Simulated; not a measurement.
# GeSiHOCl at 2 levels of theory: results, times and hardware

GeSiHOCl (SMILES O=[SiH][Ge][Cl]) has 5 atoms, and is taken here as neutral and with spin multiplicity 1. A run at the r²SCAN-D4/def2-SVP level (87 basis functions) took 1.3 s, on 2 threads of an Intel Xeon Platinum 8259CL (Cascade Lake). Every run below took under ten seconds.

Neighbour distances: Ge–Cl 2.16 Å, Ge–Si 2.47 Å, Si–O 1.51 Å, Si–H 1.48 Å. Single points, computed with an electronic-structure code. Hardware for each run: 2 threads of an Intel Xeon Platinum 8259CL (Cascade Lake).

| Method | Basis | Energy (hartree) | HOMO–LUMO gap (eV) | Wall time | Notes |
| --- | --- | --- | --- | --- | --- |
| r²SCAN-D4 | def2-SVP (87 functions) | −2901.87776 | 1.21 | 1.3 s | no search from other starts |
| HF | STO-3G (42 functions) | −2866.30322 | – | 0.32 s |  |

No cost ratio is given, since the runs differ in settings.

The r²SCAN-D4/def2-SVP run was launched with `dft run input.yaml --threads 2 --pin off --max-ram 4350MiB --events-out events.jsonl --progress --plain --runs-dir runs`.

Times are wall-clock times, each measured once on a shared host, where other jobs can slow it. The program was a development build of December 2026, and later builds may differ in speed. Unless noted, its times include a search for a lower state from other starts. Results belong to these settings; their convergence is not shown here.
